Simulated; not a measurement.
# How long does B2GP-PLYP take for C9H12?

C9H12 has 21 atoms, and is taken here with a charge of +1 and with spin multiplicity 2. A run at the B2GP-PLYP/ANO-RCC-VTZP level (438 basis functions) finished in 22 s, on one NVIDIA H100 GPU and 2 threads of an AMD EPYC 7R13 (Zen 3). Every run below took under a minute.

Neighbour distances: C–C 1.39 to 1.50 Å, C–H 1.09 Å. Single points, computed with an electronic-structure code. Settings: unrestricted. Hardware for each run: one NVIDIA H100 GPU and 2 threads of an AMD EPYC 7R13 (Zen 3).
- B97 (cc-pVTZ-DK, 438 functions; also forces): 47 s; energy −350.02282 hartree
- B2GP-PLYP (ANO-RCC-VTZP, 438 functions; 9 frozen orbitals; scalar-relativistic): 22 s; energy −349.76568 hartree

No ratio is drawn from the two times, since the runs differ in settings.

The B2GP-PLYP/ANO-RCC-VTZP run was launched with `dft run in.yaml --threads 2 --pin off --events-out ev --progress --plain --max-ram 22528MiB --backend cuda --devices 0, --max-vram 18GiB`.

Times are wall-clock times, each measured once on a shared host, where other jobs can slow it. Other jobs may have used the GPU too. The times of the program are those of a development build of December 2026. Unless noted, its times include a search for a lower state from other starts. Results belong to these settings; their convergence is not shown here.
